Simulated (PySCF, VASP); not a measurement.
# Timings for CH3N: G₀W₀@PBE0 and more

The system is CH3N in a periodic box. A run at the G₀W₀@PBE0 level (5 atoms, 1×1×1 k mesh) needed 10 s in PySCF, on 2 threads of an Intel Xeon at 2.7 GHz, building on an earlier run.

Cell: 5 atoms, edges of 11.000, 12.000 and 10.000 Å, angles of 90°. Single points, computed with PySCF 2.14.0. Settings: Gaussian basis cc-pvdz (all-electron); a 1×1×1 k mesh; no spin polarisation; integrals read from an earlier run. Hardware for each run: 2 threads of an Intel Xeon at 2.7 GHz.

| Method | Gap (eV) | Correlation energy (eV/atom) | Wall time | Notes |
| --- | --- | --- | --- | --- |
| RPA@PBE | – | −2.596 | 9.3 s | 2 frozen bands; time includes a second solve with a finite-size correction |
| G₀W₀@PBE0 | 13.23 | – | 10 s | 2 frozen bands |

No cost ratio is given, because of a start from an earlier run. The 13.23 eV of G₀W₀@PBE0 is a quasiparticle gap; its starting point has 7.70 eV.

Starting cell: 5 atoms, edges of 11.000, 12.000 and 10.000 Å, angles of 90°. Its atoms' positions may differ from those above. Relaxation of the atoms, run with VASP 6.6.1. Settings: plane waves to 640 eV with PAW (C, H, N); a 1×1×1 k mesh; no spin polarisation. LDA result: gap 4.30 eV.

A busy host probably lengthened the run of LDA.

The G₀W₀@PBE0 run was launched with `OMP_NUM_THREADS=2 python -u run.py > log`.

Each time is the wall time of a single run on a shared host, where other jobs can slow it. Gaps lie between the cell's highest filled and lowest empty level on the k mesh. The results hold for the settings shown, and need not be converged.
